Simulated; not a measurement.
# How long does CCSD(T) take for C2H8InN?

C2H8InN has 12 atoms, and is taken here as neutral and with spin multiplicity 1. A run at the CCSD(T)/def2-TZVP level (191 basis functions) took 77 s, on 4 threads of an Arm Neoverse V2, building on an earlier run. Every run below took under five minutes.

Neighbour distances: In–N 2.05 Å, C–N 1.44 Å, In–H 1.72 Å, C–H 1.10 to 1.11 Å. Single points, computed with an electronic-structure code. Settings: def2-TZVP (191 functions); no search from other starts; core potential; started from an earlier run. Each run used 4 threads of an Arm Neoverse V2.

| Method | Energy (hartree) | Correlation energy (hartree) | HOMO–LUMO gap (eV) | Dipole (D) | Wall time | Notes |
| --- | --- | --- | --- | --- | --- | --- |
| LDA | −324.38169 | – | 2.82 | – | 1.1 s |  |
| PBE-D4 | −325.75111 | – | 2.88 | – | 1.8 s |  |
| r²SCAN-D4 | −325.91539 | – | 3.28 | 0.14 | 4.3 s | also forces |
| B3LYP-D4 | −326.01810 | – | 4.23 | – | 2.5 s |  |
| PBE0-D4 | −325.76666 | – | 4.64 | – | 2.5 s |  |
| ωB97M-V | −325.79346 | – | 8.24 | – | 8.0 s |  |
| PBE-QIDH | −325.52837 | – | – | – | 4.4 s | 7 frozen orbitals |
| RPA@PBE | −325.35324 | −1.35138 | – | – | 5.0 s | 7 frozen orbitals |
| CCSD(T) | −324.97395 | −0.91436 | – | – | 77 s | 7 frozen orbitals |

No ratio to PBE-D4 is drawn for the higher levels, because of different settings or a start from an earlier run.

Another geometry was used too. Neighbour distances: In–N 2.04 Å, C–N 1.44 Å, In–H 1.72 Å, C–H 1.10 to 1.11 Å. Single points, run with an electronic-structure code. Settings: def2-TZVP (191 functions); no search from other starts; core potential; started from an earlier run. Each run used 2 threads of an Arm Neoverse V2.

| Method | Energy (hartree) | Correlation energy (hartree) | HOMO–LUMO gap (eV) | Dipole (D) | Wall time | Notes |
| --- | --- | --- | --- | --- | --- | --- |
| PBE-D4 | −325.75101 | – | 2.91 | 0.32 | 3.7 s | also forces |
| MP2 | −324.90585 | −0.84589 | – | – | 3.4 s | 7 frozen orbitals |

No ratio is drawn from the two times, since the runs differ in settings.

The CCSD(T) run was launched with `dft run in.yaml --threads 4 --pin off --events-out ev --progress --plain --max-ram 3916MiB`.

Times are wall-clock times, each measured once on a shared host, where other jobs can slow it. The times of the program are those of a development build of December 2026. The results hold for the settings shown, and need not be converged.
